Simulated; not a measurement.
# Timings for B64N63: r²SCAN and HSE06

The system is a supercell of composition B64N63 with a charge of +3 per cell. A run at the HSE06 level (127 atoms, 1×1×1 shifted k mesh) took 18 s, on one NVIDIA H100 GPU and 4 threads of an AMD EPYC 7R13 (Zen 3). Every run below took under a minute.

Cell: 127 atoms, edges of 9.953, 9.953 and 12.991 Å, angles of 90°, 90° and 120°, 8.78 Å³ per atom. Single points with forces, run with an electronic-structure code. Settings: a 1×1×1 shifted k mesh; no spin polarisation. Each run used one NVIDIA H100 GPU and 4 threads of an AMD EPYC 7R13 (Zen 3).

| Method | Basis | Gap (eV) | Largest force (eV/Å) | Wall time |
| --- | --- | --- | --- | --- |
| r²SCAN | PAW (an earlier set), 500 eV | 0.16 | 0.321 | 3.0 s |
| HSE06 | PAW (an earlier set), 420 eV | 0.27 | 0.368 | 18 s |

No cost ratio is given, since the runs differ in settings. At one k point in this cell, the results of HSE06 may be off.

Times are wall-clock times, each measured once on a shared host, where other jobs can slow it. Other jobs may have used the GPU too. The program was a development build of December 2026, and later builds may differ in speed. Gaps lie between the cell's highest filled and lowest empty level on the k mesh. The 1×1×1 mesh is coarse, and a denser one would cost more. The results hold for the settings shown, and need not be converged.
